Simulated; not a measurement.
# VMo17S36 at 3 levels of theory: results, times and hardware

The system is a supercell of composition VMo17S36 with a charge of −1 per cell. A run at the HSE06 level (54 atoms, 1×1×1 shifted k mesh) needed 20 s, on one NVIDIA H100 GPU and 2 threads of an AMD EPYC 7R13 (Zen 3), building on an earlier run.

Cell: 54 atoms, edges of 9.367, 9.367 and 12.083 Å, angles of 90°, 90° and 120°, 17.00 Å³ per atom. Single points with forces, run with an electronic-structure code. Settings: a 1×1×1 shifted k mesh; no spin polarisation. Hardware for each run: one NVIDIA H100 GPU and 2 threads of an AMD EPYC 7R13 (Zen 3).

| Method | Basis | Gap (eV) | Largest force (eV/Å) | Wall time | Notes |
| --- | --- | --- | --- | --- | --- |
| PBE | PAW (an earlier set), 550 eV | 1.42 | 0.011 | 3.2 s |  |
| r²SCAN | PAW (an earlier set), 500 eV | 1.53 | 0.218 | 3.8 s |  |
| HSE06 | PAW (an earlier set), 420 eV | – | 0.573 | 20 s | started from an earlier run; also populations and analysis of states |

No ratio to PBE is drawn for r²SCAN or HSE06, since the runs differ in settings. At one k point in this cell, the results of HSE06 may be off.

Times are wall-clock times, each measured once on a host shared with other jobs, which makes it rough. Other jobs may have used the GPU too. The times of the program are those of a development build of December 2026. Gaps lie between the cell's highest filled and lowest empty level on the k mesh. The 1×1×1 mesh is coarse, and a denser one would cost more. The results hold for the settings shown, and need not be converged.
